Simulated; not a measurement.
# AlBNH4Cl at 2 levels of theory: results, times and hardware

AlBNH4Cl (SMILES N[BH][AlH][Cl]) has 8 atoms, and is taken here as neutral and with spin multiplicity 1. A geometry optimisation at the PBE0-D4/6-31G* level (76 basis functions) finished in 26 s, on 1 thread of an Intel Xeon Platinum 8488C (Sapphire Rapids). Every run below took under a minute.

Neighbour distances at the start include: Al–Cl 2.04 Å, Al–B 2.08 Å, B–N 1.38 Å, Al–H 1.57 Å. Geometry optimisations, computed with an electronic-structure code.

| Method | Basis | Energy (hartree) | Dipole (D) | Wall time | Hardware |
| --- | --- | --- | --- | --- | --- |
| revPBE-D4 | 6-31G (52 functions) | −784.49559 | 3.45 | 37 s | 1 thread, Arm Neoverse N1 |
| PBE0-D4 | 6-31G* (76 functions) | −784.32599 | 2.84 | 26 s | 1 thread, Intel Xeon Platinum 8488C (Sapphire Rapids) |

No cost ratio is given, since the runs differ in hardware and settings.

The PBE0-D4/6-31G* run was launched with `dft run input.yaml --threads 1 --pin off --max-ram 2048MiB --backend cpu --events-out ev --progress --plain --runs-dir out`.

Each time is the wall time of a single run on a shared host, where other jobs can slow it. The times of the program are those of a development build of December 2026. Unless noted, its times include a search for a lower state from other starts. The results hold for the settings shown, and need not be converged.
